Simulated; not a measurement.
# How long does r²SCAN take for YbAu2Si2?

The system is a periodic cell of composition YbAu2Si2. A run at the r²SCAN level (25 atoms, 3×3×3 k mesh) took 26 s, on 8 threads of an Arm Neoverse V1. Every run below took under a minute.

Cell: 25 atoms, space group I4/mmm, edges of 8.506 Å, angles of 107.1°, 110.6° and 110.6°, 18.93 Å³ per atom. Single point with forces and stress, run with an electronic-structure code. Settings: plane waves to 420 eV with PAW; a 4×4×4 k mesh; no spin polarisation. PBE took 19 s on 8 threads of an Arm Neoverse V1. Result: no gap, pressure −0.2 GPa, largest force 0.061 eV/Å.

Another cell: 25 atoms, space group I4/mmm, edges of 8.439 Å, angles of 106.8°, 110.8° and 110.8°, 18.48 Å³ per atom. Single point with forces, stress and fields on a grid, computed with an electronic-structure code. Settings: plane waves to 500 eV with PAW; a 3×3×3 k mesh; no spin polarisation. r²SCAN took 26 s on 8 threads of an Arm Neoverse V1. Result: no gap, pressure −0.1 GPa, largest force 0.021 eV/Å.

The r²SCAN run was launched with `dft run input.yaml --threads 8 --pin off --max-ram 14336MiB --backend cpu --events-out ev --progress --plain --runs-dir out`.

Times are wall-clock times, each measured once on a shared host, where other jobs can slow it. The program was a development build of December 2026, and later builds may differ in speed. Results belong to these settings; their convergence is not shown here.
